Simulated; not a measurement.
# The cost of calculations on C4H7N

C4H7N (SMILES C=C=CCN) has 12 atoms, and is taken here as neutral and with spin multiplicity 1. A run at the CCSD(T)/def2-TZVPP level (253 basis functions) needed 2.0 min, on 4 threads of an Arm Neoverse V2. Every run below took under five minutes.

Neighbour distances: C–N 1.46 Å, C–C 1.30 to 1.50 Å, N–H 1.01 Å, C–H 1.09 to 1.10 Å. Single points, computed with an electronic-structure code. Each one ran with 4 threads of an Arm Neoverse V2.

| Method | Basis | Energy (hartree) | Correlation energy (hartree) | HOMO–LUMO gap (eV) | Dipole (D) | Wall time | Notes |
| --- | --- | --- | --- | --- | --- | --- | --- |
| LDA | def2-TZVPP (253 functions) | −209.48230 | – | 4.72 | – | 1.1 s |  |
| revPBE-D4 | def2-TZVPP (253 functions) | −211.36776 | – | 4.88 | – | 1.6 s |  |
| B97M-V | def2-TZVPP (253 functions) | −211.39724 | – | 5.60 | – | 7.0 s |  |
| r²SCAN-D4 | def2-TZVPP (253 functions) | −211.27354 | – | 5.42 | 1.28 | 3.6 s | also forces |
| HF | aug-cc-pVDZ (178 functions) | −209.95341 | – | – | 1.34 | 9.5 s | unrestricted; also forces |
| CAM-B3LYP-D4 | def2-TZVPP (253 functions) | −211.29242 | – | 9.80 | – | 2.4 s |  |
| HSE06-D4 | def2-TZVPP (253 functions) | −211.13665 | – | 6.53 | – | 2.3 s |  |
| PBE0-D4 | def2-TZVPP (253 functions) | −211.14929 | – | 7.31 | – | 2.1 s |  |
| PBE-QIDH | def2-TZVPP (253 functions) | −211.10645 | – | – | – | 4.2 s | 5 frozen orbitals |
| MP2 | def2-QZVPP (495 functions) | −210.93149 | −0.91353 | – | – | 19 s | 5 frozen orbitals |
| RPA@PBE | def2-TZVPP (253 functions) | −211.36309 | −1.40181 | – | – | 4.2 s | 5 frozen orbitals |
| CCSD(T) | def2-TZVPP (253 functions) | −210.94534 | −0.93705 | – | – | 2.0 min | 5 frozen orbitals |

With matching settings and hardware, PBE-QIDH/def2-TZVPP took about 4.0 times as long as LDA/def2-TZVPP, RPA@PBE/def2-TZVPP about 4.0 times and CCSD(T)/def2-TZVPP about 110 times. No ratio to LDA/def2-TZVPP is drawn for r²SCAN-D4/def2-TZVPP or MP2/def2-QZVPP, since the runs differ in settings.

The CCSD(T)/def2-TZVPP run was launched with `dft run in.yaml --threads 4 --pin off --events-out ev --progress --plain --max-ram 10444MiB`.

Times are wall-clock times, each measured once on a host shared with other jobs, which makes it rough. The program was a development build of December 2026, and later builds may differ in speed. Unless noted, its times include a search for a lower state from other starts. Results belong to these settings; their convergence is not shown here.
